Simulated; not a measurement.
# What PBE and HSE06 cost for EuCl2

The system is a crystal of composition EuCl2. A run at the HSE06 level (3 atoms, 4×4×4 k mesh) needed 81 s, on 2 threads of an Arm Neoverse V2, building on an earlier run. Every run below took under five minutes.

Cell: 3 atoms, space group P-3m1, edges of 4.420, 4.420 and 6.529 Å, angles of 90°, 90° and 120°, 36.82 Å³ per atom. Single points with forces, stress and populations, computed with an electronic-structure code. Settings: plane waves to 420 eV with PAW. Each one ran with 2 threads of an Arm Neoverse V2.

| Method | k mesh | Gap (eV) | Pressure (GPa) | Largest force (eV/Å) | Net moment (μB) | Wall time | Notes |
| --- | --- | --- | --- | --- | --- | --- | --- |
| PBE+U | 6×6×4 | none | −1.1 | 0.125 | – | 9.3 s | U = 6 eV on Eu; no spin polarisation |
| HSE06 | 4×4×4 | 3.41 | −0.2 | 0.063 | 7.00 | 81 s | spin-polarised; started from an earlier run; also fields on a grid |

No ratio is drawn from the two times, since the runs differ in settings.

The HSE06 run was launched with `dft run input.yaml --threads 2 --pin off --max-ram 2662MiB --backend cpu --events-out ev --progress --plain --runs-dir out`.

Each time is the wall time of a single run on a host shared with other jobs, which makes it rough. The program was a development build of December 2026, and later builds may differ in speed. With spin, its times can include a search for a lower state. Gaps are read on the k mesh, which can miss the band edges. Results belong to these settings; their convergence is not shown here.
